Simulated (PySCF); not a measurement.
# What M06-2X and PBE0 cost for C4H2Na

C4H2Na has 7 atoms, and is taken here with a charge of +1 and with spin multiplicity 1. A run at the PBE0-D3(BJ)/def2-TZVPD level (201 basis functions) took 9.4 s in PySCF, on 1 thread of an Arm Neoverse N1.

Neighbour distances: Na–C 2.65 to 2.66 Å, C–C 1.22 to 1.37 Å, C–H 1.08 Å. Single points, run with PySCF 2.14.0 (with in-house routines). Settings: density fitting. Each run used 1 thread of an Arm Neoverse N1.

| Method | Basis | Energy (hartree) | HOMO–LUMO gap (eV) | Wall time |
| --- | --- | --- | --- | --- |
| M06-2X | def2-TZVP (168 functions) | −315.56111 | 7.86 | 16 s |
| PBE0-D3(BJ) | def2-TZVPD (201 functions) | −315.35670 | 6.49 | 9.4 s |

No cost ratio is given, since the runs differ in settings.

Times are wall-clock times, each measured once on a shared host, where other jobs can slow it. Results belong to these settings; their convergence is not shown here.
